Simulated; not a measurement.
# C3H5BInN at 2 levels of theory: results, times and hardware

C3H5BInN has 11 atoms, and is taken here with a charge of +1 and with spin multiplicity 2. A run at the CAM-B3LYP-D4/ANO-RCC-VTZP level (288 basis functions) finished in 45 s, on 4 threads of an Arm Neoverse V2. Every run below took under a minute.

Neighbour distances include: In–N 2.40 Å, In–C 2.10 to 2.66 Å, In–B 2.19 Å, C–N 1.47 Å. Single points with forces, computed with an electronic-structure code. Settings: restricted open-shell. Each run used 4 threads of an Arm Neoverse V2.

| Method | Basis | Energy (hartree) | Wall time | Notes |
| --- | --- | --- | --- | --- |
| BHLYP-D3(BJ) | def2-SVP (121 functions) | −386.41267 | 4.1 s | scalar-relativistic; core potential |
| CAM-B3LYP-D4 | ANO-RCC-VTZP (288 functions) | −6077.83856 | 45 s |  |

No ratio is drawn from the two times, since the runs differ in settings.

The CAM-B3LYP-D4/ANO-RCC-VTZP run was launched with `dft run in.yaml --threads 4 --pin off --events-out ev --progress --plain --max-ram 10444MiB`.

Each time is the wall time of a single run on a host shared with other jobs, which makes it rough. The times of the program are those of a development build of December 2026. Unless noted, its times include a search for a lower state from other starts. The results hold for the settings shown, and need not be converged.
